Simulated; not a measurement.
# The cost of calculations on WHSOF3

WHSOF3 has 7 atoms, and is taken here as neutral and with spin multiplicity 3, which need not be its ground state. A run at the PBE0/def2-TZVPD level (258 basis functions) finished in 1.7 min, on 2 threads of an Intel Xeon 6975P-C (Granite Rapids). Every run below took under five minutes.

Neighbour distances: W–S 2.10 Å, W–F 1.86 to 1.87 Å, W–O 1.86 Å, O–H 0.96 Å. Single point, run with an electronic-structure code. Settings: def2-TZVPD (258 functions); unrestricted; core potential. PBE0 took 1.7 min on 2 threads of an Intel Xeon 6975P-C (Granite Rapids). Result: energy −840.43500 hartree.

Another geometry was used too. Neighbour distances: W–S 2.42 Å, W–F 1.82 to 1.96 Å, W–O 1.79 Å, O–H 0.97 Å. Single point, computed with an electronic-structure code. Settings: def2-SVP (111 functions); unrestricted; no search from other starts; core potential. r²SCAN-D4 took 2.5 s on 2 threads of an Intel Xeon 6975P-C (Granite Rapids). Result: energy −840.20829 hartree.

The PBE0/def2-TZVPD run was launched with `dft run input.yaml --threads 2 --pin off --max-ram 5220MiB --events-out events.jsonl --progress --plain --runs-dir runs`.

Each time is the wall time of a single run on a host shared with other jobs, which makes it rough. The program was a development build of December 2026, and later builds may differ in speed. Unless noted, its times include a search for a lower state from other starts. Results belong to these settings; their convergence is not shown here.
